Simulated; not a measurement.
# What HF and r²SCAN cost for BeAlSiH3

BeAlSiH3 has 6 atoms, and is taken here as neutral and with spin multiplicity 1. A run at the r²SCAN-D4/def2-SVP level (60 basis functions) needed 1.5 s, on 2 threads of an Arm Neoverse V1. Every run below took under ten seconds.

Neighbour distances: Al–Si 2.41 Å, Be–Al 2.29 Å, Al–H 1.73 Å, Be–H 1.32 to 1.34 Å. Single points, run with an electronic-structure code. Each one ran with 2 threads of an Arm Neoverse V1.
- r²SCAN-D4 (def2-SVP, 60 functions; no search from other starts): 1.5 s; energy −548.02671 hartree
- HF (STO-3G, 26 functions): 0.12 s; energy −540.60459 hartree

No cost ratio is given, since the runs differ in settings.

The r²SCAN-D4/def2-SVP run was launched with `dft run input.yaml --threads 2 --pin off --max-ram 4350MiB --events-out events.jsonl --progress --plain --runs-dir runs`.

Each time is the wall time of a single run on a shared host, where other jobs can slow it. The program was a development build of December 2026, and later builds may differ in speed. Unless noted, its times include a search for a lower state from other starts. Results belong to these settings; their convergence is not shown here.
